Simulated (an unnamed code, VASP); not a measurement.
# The cost of calculations on GaAl3N4

The system is a periodic cell of composition GaAl3N4. A run at the HSE06 level (96 atoms, 1×1×1 shifted k mesh) took 71 s in the unnamed code, on one NVIDIA H100 GPU and 2 threads of an AMD EPYC 7R13 (Zen 3).

Cell: 96 atoms, space group P1, edges of 9.386, 10.840 and 10.086 Å, angles of 90°, 10.69 Å³ per atom. Single point with forces, populations, fields on a grid and analysis of states, computed with the unnamed code. Settings: plane waves to 420 eV with PAW; a 1×1×1 shifted k mesh; no spin polarisation; symmetry off. HSE06 took 71 s on one NVIDIA H100 GPU and 2 threads of an AMD EPYC 7R13 (Zen 3). Result: gap 5.87 eV, largest force 0.070 eV/Å.

The cell is the same as above. Single point with forces and stress, computed with VASP 6.6.1. Settings: plane waves to 520 eV with PAW (Al, Ga_d, N); a 1×1×1 shifted k mesh; no spin polarisation; symmetry off; PBEsol. Result: gap 4.43 eV, pressure −0.1 GPa, largest force 0.018 eV/Å.

The HSE06 run was launched with `dft run in.yaml --threads 2 --pin off --max-ram 30400MiB --runs-dir r --events-out ev --progress --plain --backend cuda --devices 0, --max-vram 18GiB`.

Times are wall-clock times, each measured once on a shared host, where other jobs can slow it. Other jobs may have used the GPU too. The times of the unnamed code are those of a development build of December 2026. Gaps are read on the k mesh, which can miss the band edges. The results hold for the settings shown, and need not be converged.
